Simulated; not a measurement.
# The cost of calculations on C2H11BGeSi

C2H11BGeSi (SMILES BC[SiH](C)[GeH3]) has 16 atoms, and is taken here as neutral and with spin multiplicity 1. A run at the CCSD(T)/def2-SVP level (147 basis functions) finished in 79 s, on 2 threads of an Intel Xeon at 2.5 GHz (Skylake/Cascade Lake). Every run below took under five minutes.

Neighbour distances include: Ge–Si 2.38 Å, Si–C 1.88 to 1.92 Å, B–C 1.54 Å, Ge–H 1.54 Å. Single points, computed with an electronic-structure code. Each one ran with 2 threads of an Intel Xeon at 2.5 GHz (Skylake/Cascade Lake).

| Method | Basis | Energy (hartree) | Correlation energy (hartree) | Wall time | Notes |
| --- | --- | --- | --- | --- | --- |
| MP2 | def2-TZVPP (337 functions) | −2472.02376 | −0.85095 | 34 s | 17 frozen orbitals |
| CCSD(T) | def2-SVP (147 functions) | −2471.49822 | −0.80693 | 79 s | 17 frozen orbitals |

No cost ratio is given, since the runs differ in settings.

Another geometry was used too. Neighbour distances include: Ge–Si 2.35 Å, Si–C 1.91 to 1.92 Å, B–C 1.54 Å, Ge–H 1.50 Å. Single point, computed with an electronic-structure code. Settings: def2-SVP (147 functions); no search from other starts. r²SCAN-D4 took 6.3 s on 2 threads of an Intel Xeon at 2.5 GHz (Skylake/Cascade Lake). Result: energy −2473.63177 hartree, HOMO–LUMO gap 5.50 eV.

The CCSD(T)/def2-SVP run was launched with `dft run input.yaml --threads 2 --pin off --max-ram 5220MiB --events-out events.jsonl --progress --plain --runs-dir runs`.

Each time is the wall time of a single run on a shared host, where other jobs can slow it. The times of the program are those of a development build of December 2026. Unless noted, its times include a search for a lower state from other starts. The results hold for the settings shown, and need not be converged.
